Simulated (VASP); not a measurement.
# Timings for NaAcO2: LDA, r²SCAN and more

The system is a crystal of composition NaAcO2. A run at the r²SCAN level (4 atoms, 8×8×8 k mesh) finished in 26 min in VASP, with 1 MPI rank on an AMD EPYC (Zen 5).

Cell: 4 atoms, space group R-3m, edges of 6.107 Å, angles of 36.4°, 17.99 Å³ per atom. Single points with forces and stress, computed with VASP 6.6.1. Settings: an 8×8×8 k mesh; no spin polarisation.
- LDA (plane waves to 600 eV with PAW (Ac, Na_pv, O)): 3.8 min with 1 MPI rank on an Intel Xeon; gap 2.69 eV, pressure −5.4 GPa, largest force 0.314 eV/Å
- PBEsol (plane waves to 600 eV with PAW (Ac, Na_pv, O)): 4.1 min with 1 MPI rank on an Intel Xeon; gap 2.74 eV, pressure −3.0 GPa, largest force 0.216 eV/Å
- r²SCAN (plane waves to 800 eV with PAW (Ac, Na_pv, O)): 26 min with 1 MPI rank on an AMD EPYC (Zen 5); gap 3.48 eV, pressure −1.3 GPa, largest force 0.024 eV/Å

No ratio to LDA is drawn for r²SCAN, since the runs differ in hardware and settings. The time of r²SCAN includes a first step with PBE, which took 5.3 min.

Each step of the r²SCAN run was launched with `mpirun -np 1 vasp_std > vasp.out`.

Times are wall-clock times, each measured once on a host shared with other jobs, which makes it rough. Gaps are read on the k mesh, which can miss the band edges. Results belong to these settings; their convergence is not shown here.
